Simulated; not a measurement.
# The cost of calculations on CH11NOSi2

CH11NOSi2 has 16 atoms, and is taken here as neutral and with spin multiplicity 1. A geometry optimisation at the PBE0-D4/def2-SVP level (133 basis functions) needed 56 s, on 4 threads of an Arm Neoverse N1. Every run below took under five minutes.

Neighbour distances at the start include: Si–Si 2.34 Å, Si–O 1.73 Å, C–N 1.44 Å, Si–H 1.49 to 1.50 Å. No bond of normal length joins Si2H6O and CH5N, which come within 2.27 Å. Geometry optimisation, run with an electronic-structure code. Settings: def2-SVP (133 functions). PBE0-D4 took 56 s on 4 threads of an Arm Neoverse N1. Result: energy −752.94494 hartree, dipole 2.12 D.

Neighbour distances at the start include: Si–Si 2.26 Å, Si–O 1.71 Å, C–N 1.46 Å, Si–H 1.50 to 1.52 Å. No bond of normal length joins Si2H6O and CH5N, which come within 2.10 Å. Geometry optimisation, computed with an electronic-structure code. Settings: 6-31G* (105 functions). revPBE took 67 s on 2 threads of an Intel Xeon Platinum 8488C (Sapphire Rapids). Result: energy −753.46909 hartree, dipole 1.88 D.

The PBE0-D4/def2-SVP run was launched with `dft run input.yaml --threads 4 --pin off --max-ram 5120MiB --backend cpu --events-out ev --progress --plain --runs-dir out`.

Each time is the wall time of a single run on a host shared with other jobs, which makes it rough. The program was a development build of December 2026, and later builds may differ in speed. Unless noted, its times include a search for a lower state from other starts. The results hold for the settings shown, and need not be converged.
